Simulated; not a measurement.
# LaGa3N4 at 4 levels of theory: results, times and hardware

The system is a crystal of composition LaGa3N4. A run at the HSE06 level (8 atoms, 4×4×4 k mesh) needed 3.2 min, on 4 threads of an Arm Neoverse V1. Every run below took under five minutes.

Cell: 8 atoms, space group Pm, edges of 5.438, 3.356 and 5.988 Å, angles of 90°, 88.4° and 90°, 13.65 Å³ per atom. Single points with forces, stress and bands on a path, computed with an electronic-structure code. Settings: no spin polarisation. Each run used 4 threads of an Arm Neoverse V1.

| Method | Basis | k mesh | Gap (eV) | Pressure (GPa) | Largest force (eV/Å) | Wall time |
| --- | --- | --- | --- | --- | --- | --- |
| PBE | PAW, 420 eV | 6×8×4 | 0.39 | 3.9 | 0.272 | 19 s |
| r²SCAN | PAW, 500 eV | 6×8×4 | 0.70 | 0.0 | 0.003 | 28 s |
| HSE06 | PAW, 420 eV | 4×4×4 | 1.49 | −0.4 | 0.276 | 3.2 min |
| PBE0 | PAW, 420 eV | 4×4×4 | 2.17 | −0.5 | 0.264 | 3.5 min |

No ratio to PBE is drawn for r²SCAN, HSE06 or PBE0, since the runs differ in settings.

Starting cell: 8 atoms, space group Pm, edges of 5.476, 3.397 and 6.046 Å, angles of 90°, 88.6° and 90°, 14.06 Å³ per atom. Relaxation of cell and atoms, computed with an electronic-structure code. Settings: plane waves to 500 eV with PAW; a 4×8×4 k mesh; no spin polarisation. r²SCAN took 92 s on 4 threads of an Arm Neoverse V1. Result: relaxed volume 13.65 Å³/atom, gap 0.70 eV.

The HSE06 run was launched with `dft run input.yaml --threads 4 --pin off --max-ram 6451MiB --backend cpu --events-out ev --progress --plain --runs-dir out`.

Each time is the wall time of a single run on a host shared with other jobs, which makes it rough. The program was a development build of December 2026, and later builds may differ in speed. Gaps are read on the k mesh, which can miss the band edges. Results belong to these settings; their convergence is not shown here.
